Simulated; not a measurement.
# The cost of calculations on C3H7FSi

C3H7FSi has 12 atoms, and is taken here with a charge of +1 and with spin multiplicity 2. A run at the revPBE0/6-31G level (63 basis functions) finished in 1.6 s, on 4 threads of an Arm Neoverse V2. Every run below took under a minute.

Neighbour distances: Si–F 1.62 Å, Si–C 1.90 Å, C–C 1.52 to 1.53 Å, C–H 1.09 to 1.10 Å. Single point, run with an electronic-structure code. Settings: 6-31G (63 functions); unrestricted. revPBE0 took 1.6 s on 4 threads of an Arm Neoverse V2. Result: energy −507.31896 hartree.

Another geometry was used too. Neighbour distances: Si–F 1.56 Å, Si–C 1.85 Å, C–C 1.51 to 1.56 Å, C–H 1.05 to 1.14 Å. The geometry need not be a minimum. Single point with forces, run with an electronic-structure code. Settings: aug-cc-pVDZ (182 functions); unrestricted. PBEsol took 14 s on 4 threads of an Arm Neoverse V2. Result: energy −505.82280 hartree.

The revPBE0/6-31G run was launched with `dft run in.yaml --threads 4 --pin off --events-out ev --progress --plain --max-ram 10444MiB`.

Times are wall-clock times, each measured once on a host shared with other jobs, which makes it rough. The program was a development build of December 2026, and later builds may differ in speed. Unless noted, its times include a search for a lower state from other starts. Results belong to these settings; their convergence is not shown here.
